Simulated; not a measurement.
# How long does HSE06 take for Hf6PO16?

The system is a supercell of composition Hf6PO16 with a charge of −1 per cell. A run at the HSE06 level (23 atoms, 1×1×1 shifted k mesh) needed 10 s, on 8 threads of an AMD EPYC 9R45 (Zen 5), building on an earlier run. Every run below took under a minute.

Cell: 23 atoms, edges of 7.471, 6.784 and 7.336 Å, angles of 63.8°, 65.7° and 61.7°, 12.35 Å³ per atom. Single points with forces, computed with an electronic-structure code. Settings: a 1×1×1 shifted k mesh; no spin polarisation. Each run used 8 threads of an AMD EPYC 9R45 (Zen 5).

| Method | Basis | Gap (eV) | Largest force (eV/Å) | Wall time | Notes |
| --- | --- | --- | --- | --- | --- |
| PBE | PAW (an earlier set), 550 eV | 3.65 | 0.015 | 1.9 s |  |
| r²SCAN | PAW (an earlier set), 500 eV | 4.19 | 0.462 | 2.5 s |  |
| HSE06 | PAW (an earlier set), 420 eV | 5.60 | 1.066 | 10 s | started from an earlier run; also populations and analysis of states |

No ratio to PBE is drawn for r²SCAN or HSE06, since the runs differ in settings.

The HSE06 run was launched with `dft run input.yaml --threads 8 --pin off --max-ram 18841MiB --backend cpu --events-out ev --progress --plain --runs-dir out`.

Times are wall-clock times, each measured once on a shared host, where other jobs can slow it. The times of the program are those of a development build of December 2026. Gaps lie between the cell's highest filled and lowest empty level on the k mesh. The 1×1×1 mesh is coarse, and a denser one would cost more. Results belong to these settings; their convergence is not shown here.
